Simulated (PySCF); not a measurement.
Timings for C5H14O3Si: KT2 and PBE0

C5H14O3Si (SMILES CC[Si](OC)(OC)OC) has 23 atoms, and is taken here as neutral and with spin multiplicity 1. An NMR calculation at the PBE0/pcSseg-1 level (230 basis functions) took 27 s in PySCF, on 2 threads of an Intel Xeon 6975P-C (Granite Rapids).

Neighbour distances include: Si–O 1.65 to 1.66 Å, Si–C 1.86 Å, C–O 1.40 Å, C–C 1.53 Å. NMR calculations, computed with PySCF 2.14.0 (with in-house routines). Settings: pcSseg-1 (230 functions); density fitting. Hardware for each run: 2 threads of an Intel Xeon 6975P-C (Granite Rapids).

Method  Mean C shielding (ppm)  Mean H shielding (ppm)  HOMO–LUMO gap (eV)  Wall time  Notes
KT2     149.3                   28.55                   6.66                26 s
PBE0    151.6                   28.74                   9.05                27 s       also field gradients and fields on a grid

No ratio is drawn from the two times, since the runs differ in settings.

Times are wall-clock times, each measured once on a shared host, where other jobs can slow it. The results hold for the settings shown, and need not be converged.
